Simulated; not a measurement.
# What PBE and CCSD(T) cost for CH2OSSi

CH2OSSi has 6 atoms, and is taken here as neutral and with spin multiplicity 1. A run at the CCSD(T)/def2-TZVPP level (174 basis functions) finished in 42 s, on 2 threads of an Arm Neoverse V2.

Neighbour distances include: Si–O 1.65 Å, C–S 1.54 Å, Si–C 1.79 Å, Si–H 1.49 Å. Single points, run with an electronic-structure code. Settings: def2-TZVPP (174 functions). Each one ran with 2 threads of an Arm Neoverse V2.
- PBE-D4: 2.2 s; energy −801.80875 hartree
- r²SCAN-D4: 4.8 s; energy −802.13400 hartree
- B3LYP-D4: 2.9 s; energy −802.29101 hartree
- PBE0-D4: 2.7 s; energy −801.85423 hartree, HOMO–LUMO gap 2.79 eV
- ωB97M-V: 9.5 s; energy −802.16177 hartree
- CCSD(T) (12 frozen orbitals): 42 s; energy −801.11254 hartree, correlation energy −0.74756 hartree

On like hardware and at like settings, r²SCAN-D4 took about 2.2 times as long as PBE-D4, ωB97M-V about 4.3 times and CCSD(T) about 19 times.

The CCSD(T) run was launched with `dft run in.yaml --threads 2 --pin off --events-out ev --progress --plain --max-ram 4352MiB`.

Each time is the wall time of a single run on a host shared with other jobs, which makes it rough. The program was a development build of December 2026, and later builds may differ in speed. Unless noted, its times include a search for a lower state from other starts. The results hold for the settings shown, and need not be converged.
